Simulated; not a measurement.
# How long does LC-ωPBE take for C2H3Cl3GaN?

C2H3Cl3GaN has 10 atoms, and is taken here with a charge of −1 and with spin multiplicity 2. A run at the LC-ωPBE/x2c-TZVPPall level (309 basis functions) took 56 s, on 4 threads of an AMD EPYC 9R45 (Zen 5). Every run below took under a minute.

Neighbour distances include: Ga–Cl 2.15 Å, Ga–N 2.07 Å, C–N 1.14 Å, C–C 1.44 Å. Single points, computed with an electronic-structure code. Settings: unrestricted. Hardware for each run: 4 threads of an AMD EPYC 9R45 (Zen 5).

| Method | Basis | Energy (hartree) | Wall time | Notes |
| --- | --- | --- | --- | --- |
| B3LYP | 6-31G (99 functions) | −3437.98892 | 16 s | also forces |
| LC-ωPBE | x2c-TZVPPall (309 functions) | −3461.12755 | 56 s |  |

No cost ratio is given, since the runs differ in settings.

The LC-ωPBE/x2c-TZVPPall run was launched with `dft run in.yaml --threads 4 --pin off --events-out ev --progress --plain --max-ram 11315MiB`.

Each time is the wall time of a single run on a host shared with other jobs, which makes it rough. The program was a development build of December 2026, and later builds may differ in speed. Unless noted, its times include a search for a lower state from other starts. Results belong to these settings; their convergence is not shown here.
